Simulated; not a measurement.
How long does CCSD(T) take for CH2CuGaSi?

CH2CuGaSi has 6 atoms, and is taken here with a charge of +1 and with spin multiplicity 2. A run at the CCSD(T)/def2-SVP level (105 basis functions) took 73 s, on 2 threads of an Arm Neoverse V2. Every run below took under five minutes.

Neighbour distances include: Ga–Si 2.71 Å, Cu–Si 2.38 Å, Cu–C 1.97 Å, Si–C 1.82 Å. Single points, run with an electronic-structure code. Settings: unrestricted. Hardware for each run: 2 threads of an Arm Neoverse V2.

Method   Basis                       Energy (hartree)  Correlation energy (hartree)  Wall time  Notes
PBE0     def2-TZVPD (200 functions)  −3893.25168       –                             25 s       also forces
MP2      def2-TZVPP (213 functions)  −3891.21064       −1.30415                      2.1 min    20 frozen orbitals
CCSD(T)  def2-SVP (105 functions)    −3890.08022       −0.79614                      73 s       20 frozen orbitals

No ratio to PBE0/def2-TZVPD is drawn for MP2/def2-TZVPP or CCSD(T)/def2-SVP, since the runs differ in settings. ⟨S²⟩ of the unrestricted determinant reaches 0.96, against 0.75 for a pure spin state.

The CCSD(T)/def2-SVP run was launched with:
    dft run input.yaml --threads 2 --pin off --max-ram 4350MiB --events-out events.jsonl --progress --plain --runs-dir runs

Each time is the wall time of a single run on a host shared with other jobs, which makes it rough. The program was a development build of December 2026, and later builds may differ in speed. Unless noted, its times include a search for a lower state from other starts. Results belong to these settings; their convergence is not shown here.
